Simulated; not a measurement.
What PBE and PBE0 cost for BPH3F3

BPH3F3 has 8 atoms, and is taken here as neutral and with spin multiplicity 3, which need not be its ground state. A run at the PBE0-D4/def2-TZVP level (179 basis functions) took 8.5 s, on 4 threads of an Arm Neoverse V1. Every run below took under a minute.

Neighbour distances: B–F 1.33 Å, P–H 1.43 Å. No bond of normal length joins BF3 and PH3, which come within 2.76 Å. Single points, run with an electronic-structure code. Settings: def2-TZVP (179 functions); unrestricted; no search from other starts. Hardware for each run: 4 threads of an Arm Neoverse V1.

Method     Energy (hartree)  Wall time  Notes
PBE-D4     −667.15834        5.5 s      started from an earlier run
r²SCAN-D4  −667.48087        12 s       started from an earlier run
PBE0-D4    −667.19091        8.5 s

No ratio to PBE-D4 is drawn for r²SCAN-D4 or PBE0-D4, because of different settings or a start from an earlier run.

The PBE0-D4 run was launched with:
    dft run in.yaml --threads 4 --pin off --events-out ev --progress --plain --max-ram 3916MiB

Each time is the wall time of a single run on a host shared with other jobs, which makes it rough. The program was a development build of December 2026, and later builds may differ in speed. Results belong to these settings; their convergence is not shown here.
